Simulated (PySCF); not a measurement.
# Timings for C7H9NO: HCTH407, PBE0 and more

C7H9NO (SMILES C#CC1CCC(=O)NC1) has 18 atoms, and is taken here as neutral and with spin multiplicity 1. An NMR calculation at the PBE0/pcSseg-1 level (198 basis functions) needed 50 s in PySCF, on 1 thread of an Intel Xeon Platinum 8223CL.

Neighbour distances include: C–O 1.21 Å, C–N 1.35 to 1.44 Å, C–C 1.20 to 1.53 Å, N–H 1.01 Å. NMR calculations, run with PySCF 2.14.0 (with in-house routines). Settings: pcSseg-1 (198 functions); density fitting.
- HCTH407: 34 s on 1 thread of an Intel Xeon 6975P-C (Granite Rapids); mean C shielding 116.8 ppm, mean H shielding 28.96 ppm, HOMO–LUMO gap 5.09 eV
- PBE0 (also field gradients): 50 s on 1 thread of an Intel Xeon Platinum 8223CL; mean C shielding 117.9 ppm, mean H shielding 29.03 ppm, HOMO–LUMO gap 7.68 eV
- mPW1PW91: 23 s on 1 thread of an Intel Xeon 6975P-C (Granite Rapids); mean C shielding 117.2 ppm, mean H shielding 29.09 ppm, HOMO–LUMO gap 7.71 eV

With matching settings and hardware, mPW1PW91 took about 0.68 times as long as HCTH407. A ratio under one can come from fewer iterations or a quieter host. No ratio to HCTH407 is drawn for PBE0, since the runs differ in hardware and settings.

Times are wall-clock times, each measured once on a shared host, where other jobs can slow it. The results hold for the settings shown, and need not be converged.
